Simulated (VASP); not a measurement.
# The cost of calculations on NpC

The system is a crystal of composition NpC. A run at the r²SCAN level (2 atoms, 12×12×12 k mesh) finished in 14 min in VASP, with 1 MPI rank on an Intel Xeon Platinum 8375C (Ice Lake).

Cell: 2 atoms, space group Fm-3m, edges of 3.501 Å, angles of 60°, 15.17 Å³ per atom. Single points, run with VASP 6.6.1. Settings: a 12×12×12 k mesh. Each one ran with 1 MPI rank on an Intel Xeon Platinum 8375C (Ice Lake).

| Method | Basis | Gap (eV) | Pressure (GPa) | Net moment (μB) | Wall time | Notes |
| --- | --- | --- | --- | --- | --- | --- |
| PBE | PAW (C, Np), 600 eV | none | −9.9 | – | 50 s | no spin polarisation |
| r²SCAN | PAW (C, Np), 880 eV | none | 9.2 | 2.97 | 14 min | spin-polarised; also populations and fields on a grid |

No ratio is drawn from the two times, since the runs differ in settings. The time of r²SCAN includes a first step with PBE, which took 3.9 min.

Each step of the r²SCAN run was launched with `mpirun -np 1 vasp_std > vasp.out`.

Each time is the wall time of a single run on a host shared with other jobs, which makes it rough. Some runs may not have reached the lowest state. The results hold for the settings shown, and need not be converged.
